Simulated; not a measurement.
# How long does MP2 take for Ta5Si3?

Ta5Si3 has 8 atoms, and is taken here with a charge of +1 and with spin multiplicity 5, which need not be its ground state. A run at the MP2/def2-TZVP level (311 basis functions) needed 2.4 min, on 4 threads of an Arm Neoverse V2, building on an earlier run.

Neighbour distances: Ta–Ta 2.60 to 4.09 Å, Ta–Si 2.51 to 2.77 Å, Si–Si 2.38 to 2.59 Å. Single points, computed with an electronic-structure code. Settings: def2-TZVP (311 functions); unrestricted; no search from other starts; core potential; started from an earlier run. Each run used 4 threads of an Arm Neoverse V2.

| Method | Energy (hartree) | Correlation energy (hartree) | Wall time | Notes |
| --- | --- | --- | --- | --- |
| LDA | −1149.45560 | – | 14 s |  |
| PBE-D4 | −1153.12324 | – | 27 s |  |
| r²SCAN-D4 | −1153.39391 | – | 3.0 min |  |
| HSE06-D4 | −1152.88647 | – | 66 s |  |
| PBE0-D4 | −1152.90339 | – | 79 s |  |
| MP2 | −1150.47720 | −2.21315 | 2.4 min | 15 frozen orbitals |

No ratio to PBE-D4 is drawn for the higher levels, because of a start from an earlier run. ⟨S²⟩ of the unrestricted determinant reaches 8.55, against 6.00 for a pure spin state.

The MP2 run was launched with `dft run in.yaml --threads 4 --pin off --events-out ev --progress --plain --max-ram 6963MiB`.

Times are wall-clock times, each measured once on a host shared with other jobs, which makes it rough. The program was a development build of December 2026, and later builds may differ in speed. Results belong to these settings; their convergence is not shown here.
